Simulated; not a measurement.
Rb3: results and run times by method

Rb3 has 3 atoms, and is taken here as neutral and with spin multiplicity 4, which need not be its ground state. A run at the CCSD(T)/def2-TZVPP level (120 basis functions) needed 13 s, on 4 threads of an Arm Neoverse V1, building on an earlier run.

No bond of normal length joins Rb, Rb and Rb, which come within 6.21 Å. Single points, computed with an electronic-structure code. Settings: unrestricted. Hardware for each run: 4 threads of an Arm Neoverse V1.

Method   Basis                       Energy (hartree)  Correlation energy (hartree)  Wall time  Notes
PBE      def2-TZVP (99 functions)    −72.24915         –                             2.0 s      no search from other starts; core potential; started from an earlier run
revPBE   def2-TZVP (99 functions)    −72.33039         –                             2.4 s      no search from other starts; core potential; started from an earlier run
B97M-V   def2-TZVP (99 functions)    −72.31147         –                             13 s       no search from other starts; core potential; started from an earlier run
r²SCAN   def2-TZVP (99 functions)    −72.29189         –                             4.7 s      no search from other starts; core potential; started from an earlier run
HF       STO-3G (66 functions)       −8722.81284       –                             0.35 s     no search from other starts
HSE06    def2-TZVP (99 functions)    −72.24400         –                             2.5 s      no search from other starts; core potential; started from an earlier run
PBE0     def2-TZVP (99 functions)    −72.24753         –                             12 s       core potential; started from an earlier run
ωB97M-V  def2-TZVP (99 functions)    −72.06462         –                             11 s       no search from other starts; core potential; started from an earlier run
B2PLYP   def2-TZVP (99 functions)    −72.00130         –                             2.6 s      no frozen orbitals; no search from other starts; core potential; started from an earlier run
MP2      def2-TZVP (99 functions)    −71.61640         −0.20944                      0.55 s     no frozen orbitals; no search from other starts; core potential; started from an earlier run
RPA@PBE  def2-TZVP (99 functions)    −71.76724         −0.36772                      2.7 s      no frozen orbitals; no search from other starts; core potential; started from an earlier run
CCSD(T)  def2-TZVPP (120 functions)  −71.73436         −0.32739                      13 s       no frozen orbitals; no search from other starts; core potential; started from an earlier run

No ratio to PBE/def2-TZVP is drawn for the higher levels, because of different settings or a start from an earlier run.

No bond of normal length joins Rb, Rb and Rb, which come within 5.70 Å. Geometry optimisations, run with an electronic-structure code. Settings: def2-TZVPP (120 functions); unrestricted; core potential. Hardware for each run: 2 threads of an AMD EPYC (Zen 3).

Method     Energy (hartree)  Wall time  Notes
PBE-D4     −72.26898         63 s
r²SCAN-D4  −72.29858         2.5 min
B3LYP-D4   −72.32513         98 s
B2PLYP     −72.02548         2.8 min    no frozen orbitals

No ratio to PBE-D4 is drawn for r²SCAN-D4, B3LYP-D4 or B2PLYP, because of possibly different numbers of steps.

The CCSD(T)/def2-TZVPP run was launched with:
    dft run in.yaml --threads 4 --pin off --events-out ev --progress --plain --max-ram 3916MiB

Each time is the wall time of a single run on a host shared with other jobs, which makes it rough. The times of the program are those of a development build of December 2026. Unless noted, its times include a search for a lower state from other starts. The results hold for the settings shown, and need not be converged.
